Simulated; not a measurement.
# The cost of calculations on C2H7Te

C2H7Te (SMILES C[TeH+]C) has 10 atoms, and is taken here with a charge of +1 and with spin multiplicity 3, which need not be its ground state. A run at the PBE0/def2-TZVPD level (196 basis functions) needed 22 s, on 2 threads of an Arm Neoverse V1.

Neighbour distances: C–Te 2.15 Å, Te–H 1.67 Å, C–H 1.10 Å. Single point, computed with an electronic-structure code. Settings: def2-TZVPD (196 functions); unrestricted; core potential. PBE0 took 22 s on 2 threads of an Arm Neoverse V1. Result: energy −347.90419 hartree.

Another geometry was used too. Neighbour distances: C–Te 2.14 to 2.15 Å, Te–H 1.63 Å, C–H 1.09 Å. Single point, computed with an electronic-structure code. Settings: def2-SVP (89 functions); unrestricted; no search from other starts; core potential. r²SCAN-D4 took 5.1 s on 2 threads of an Arm Neoverse V1. Result: energy −347.93648 hartree.

The PBE0/def2-TZVPD run was launched with `dft run input.yaml --threads 2 --pin off --max-ram 4350MiB --events-out events.jsonl --progress --plain --runs-dir runs`.

Each time is the wall time of a single run on a host shared with other jobs, which makes it rough. The times of the program are those of a development build of December 2026. Unless noted, its times include a search for a lower state from other starts. The results hold for the settings shown, and need not be converged.
